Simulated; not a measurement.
# What PBE and HSE06 cost for Zn15AlS16

The system is a supercell of composition Zn15AlS16. A run at the HSE06 level (32 atoms, 1×1×1 shifted k mesh) took 4.4 min, on 8 threads of an Arm Neoverse N1, building on an earlier run.

Cell: 32 atoms, edges of 9.429 Å, angles of 109.5°, 20.16 Å³ per atom. Single points with forces, run with an electronic-structure code. Settings: a 1×1×1 shifted k mesh; spin-polarised; total moment held. Each one ran with 8 threads of an Arm Neoverse N1.
- LDA (plane waves to 420 eV with PAW (an earlier set)): 17 s; gap 0.08 eV, largest force 0.092 eV/Å, net moment 1.00 μB
- PBE (plane waves to 550 eV with PAW (an earlier set)): 23 s; gap 0.13 eV, largest force 0.018 eV/Å, net moment 1.00 μB
- r²SCAN (plane waves to 500 eV with PAW (an earlier set)): 34 s; gap 0.19 eV, largest force 0.038 eV/Å, net moment 1.00 μB
- HSE06 (plane waves to 420 eV with PAW (an earlier set); started from an earlier run; also populations, field gradients and analysis of states): 4.4 min; largest force 0.085 eV/Å

No ratio to PBE is drawn for r²SCAN or HSE06, since the runs differ in settings. At one k point in this cell, the results of HSE06 may be off.

The HSE06 run was launched with `dft run input.yaml --threads 8 --pin off --max-ram 19783MiB --backend cpu --events-out ev --progress --plain --runs-dir out`.

Times are wall-clock times, each measured once on a shared host, where other jobs can slow it. The times of the program are those of a development build of December 2026. With spin, its times can include a search for a lower state. Gaps lie between the cell's highest filled and lowest empty level on the k mesh. The 1×1×1 mesh is coarse, and a denser one would cost more. The results hold for the settings shown, and need not be converged.
